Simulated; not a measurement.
# K4H5: results and run times by method

K4H5 has 9 atoms, and is taken here with a charge of −1 and with spin multiplicity 1. A run at the CCSD(T)/def2-TZVPD level (189 basis functions) needed 76 s, on 4 threads of an Arm Neoverse V2, building on an earlier run. Every run below took under five minutes.

Neighbour distances: K–K 3.64 to 4.05 Å, K–H 2.45 to 2.81 Å. Single points, run with an electronic-structure code. Settings: def2-TZVPD (189 functions); no search from other starts; started from an earlier run. Each one ran with 4 threads of an Arm Neoverse V2.

| Method | Energy (hartree) | Correlation energy (hartree) | HOMO–LUMO gap (eV) | Wall time | Notes |
| --- | --- | --- | --- | --- | --- |
| PBE-D4 | −2401.75912 | – | 1.08 | 3.5 s | also forces |
| B97M-V | −2402.07352 | – | 1.38 | 17 s |  |
| r²SCAN-D4 | −2402.48691 | – | 1.74 | 7.5 s |  |
| PBE0-D4 | −2401.95282 | – | 2.32 | 5.5 s |  |
| r²SCANh-D4 | −2402.48842 | – | 2.15 | 8.0 s |  |
| CCSD(T) | −2400.28329 | −0.85455 | – | 76 s | 20 frozen orbitals |

No ratio to PBE-D4 is drawn for the higher levels, since the runs differ in settings. The highest filled level lies above zero in at least one run, where the extra charge is then held only by the finite basis.

The CCSD(T) run was launched with `dft run in.yaml --threads 4 --pin off --events-out ev --progress --plain --max-ram 3916MiB`.

Each time is the wall time of a single run on a host shared with other jobs, which makes it rough. The times of the program are those of a development build of December 2026. The results hold for the settings shown, and need not be converged.
